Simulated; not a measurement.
# What PBE and CCSD(T) cost for MoSiH3O4F5

MoSiH3O4F5 has 14 atoms, and is taken here as neutral and with spin multiplicity 1. A run at the CCSD(T)/def2-TZVPP level finished in 1.7 min, on one NVIDIA H100 GPU and 2 threads of an AMD EPYC 7R13 (Zen 3). Every run below took under five minutes.

Neighbour distances: Mo–F 1.82 to 1.87 Å, Mo–O 1.79 Å, Si–O 1.62 to 1.73 Å, O–H 0.96 to 0.97 Å. Single points, computed with an electronic-structure code. Settings: def2-TZVPP; core potential.

| Method | Energy (hartree) | Dipole (D) | Wall time | Hardware | Notes |
| --- | --- | --- | --- | --- | --- |
| LDA | −1153.95172 | 3.61 | 3.5 s | 8 threads, AMD EPYC 7R43 (Zen 3) | also forces |
| PBE-D4 | −1159.60134 | 3.58 | 5.0 s | 8 threads, AMD EPYC 7R43 (Zen 3) | also forces |
| B97M-V | −1160.13588 | 3.63 | 16 s | 8 threads, AMD EPYC 7R43 (Zen 3) | also forces |
| r²SCAN-D4 | −1160.16470 | 3.62 | 9.4 s | 8 threads, AMD EPYC 7R43 (Zen 3) | also forces |
| B3LYP-D4 | −1160.51611 | 3.63 | 12 s | 8 threads, AMD EPYC 7R43 (Zen 3) | also forces |
| PBE0-D4 | −1159.52823 | 3.63 | 12 s | 8 threads, AMD EPYC 7R43 (Zen 3) | also forces |
| ωB97M-V | −1160.13634 | 3.53 | 24 s | 8 threads, AMD EPYC 7R43 (Zen 3) | also forces |
| PBE-QIDH | −1159.24961 | – | 24 s | 8 threads, AMD EPYC 7R43 (Zen 3) |  |
| MP2 | −1158.46385 | – | 13 s | 8 threads, AMD EPYC 7R43 (Zen 3) |  |
| CCSD(T) | −1158.51929 | – | 1.7 min | 1 × NVIDIA H100 + 2 threads, AMD EPYC 7R13 (Zen 3) |  |

At the same numerical settings on the same kind of machine, r²SCAN-D4 took about 1.9 times as long as PBE-D4, and ωB97M-V about 4.8 times. No ratio to PBE-D4 is drawn for PBE-QIDH, MP2 or CCSD(T), since the runs differ in hardware or settings.

The MP2 run was launched with `dft run input.yaml --threads 8 --pin off --max-ram 18432MiB --backend cpu --events-out ev --progress --plain --runs-dir out`.

Each time is the wall time of a single run on a shared host, where other jobs can slow it. Other jobs may have used the GPU too. The times of the program are those of a development build of December 2026. Unless noted, its times include a search for a lower state from other starts. The results hold for the settings shown, and need not be converged.
